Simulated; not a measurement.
# The cost of calculations on YRh2Sn

The system is a crystal of composition YRh2Sn. A relaxation of cell and atoms at the r²SCAN level (4 atoms, 12×12×12 k mesh) took 90 s, on 1 thread of an Arm Neoverse V2. Every run below took under five minutes.

Starting cell: 4 atoms, space group Fm-3m, edges of 4.676 Å, angles of 60°, 18.08 Å³ per atom. Relaxations of cell and atoms, computed with an electronic-structure code. Settings: a 12×12×12 k mesh; no spin polarisation.

| Method | Basis | Relaxed volume (Å³/atom) | Gap (eV) | Wall time | Hardware |
| --- | --- | --- | --- | --- | --- |
| PBE | PAW, 420 eV | 18.41 | none | 56 s | 1 thread, Intel Xeon Platinum 8259CL (Cascade Lake) |
| r²SCAN | PAW, 500 eV | 18.03 | none | 90 s | 1 thread, Arm Neoverse V2 |

No cost ratio is given, since the runs differ in hardware and settings.

The r²SCAN run was launched with `dft run input.yaml --threads 1 --pin off --max-ram 2560MiB --backend cpu --events-out ev --progress --plain --runs-dir out`.

Each time is the wall time of a single run on a shared host, where other jobs can slow it. The times of the program are those of a development build of December 2026. The results hold for the settings shown, and need not be converged.
